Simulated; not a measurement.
The cost of calculations on Ba32HO31

The system is a supercell of composition Ba32HO31 with a charge of −1 per cell. A relaxation of the atoms at the HSE06 level (64 atoms, 1×1×1 shifted k mesh) took 81 s, on one NVIDIA GB200 GPU and 8 threads of an Arm Neoverse V2.

Starting cell: 64 atoms, edges of 10.981 Å, angles of 90°, 20.69 Å³ per atom. Relaxation of the atoms, computed with an electronic-structure code. Further output: populations and analysis of states. Settings: plane waves to 420 eV with PAW; a 1×1×1 shifted k mesh; spin-polarised; symmetry off. HSE06 took 81 s on one NVIDIA GB200 GPU and 8 threads of an Arm Neoverse V2. Result: gap 0.22 eV, net moment 2.00 μB.

At one k point in this cell, the results of HSE06 may be off.

Starting cell: 64 atoms, edges of 10.981 Å, angles of 90°, 20.69 Å³ per atom. Its atoms' positions may differ from those above. Relaxation of the atoms, computed with an electronic-structure code. Further output: populations. Settings: plane waves to 420 eV with PAW; a 1×1×1 shifted k mesh; no spin polarisation; symmetry off. PBEsol took 5.9 s on one NVIDIA GB300 GPU and 8 threads of an Arm Neoverse V2. Result: gap 0.02 eV.

The HSE06 run was launched with:
    dft run in.yaml --threads 8 --pin off --max-ram 118750MiB --runs-dir r --events-out ev --progress --plain --backend cuda --devices 0, --max-vram 170GiB

Times are wall-clock times, each measured once on a host shared with other jobs, which makes it rough. Other jobs may have used the GPU too. The times of the program are those of a development build of December 2026. With spin, its times can include a search for a lower state. Gaps lie between the cell's highest filled and lowest empty level on the k mesh. The results hold for the settings shown, and need not be converged.
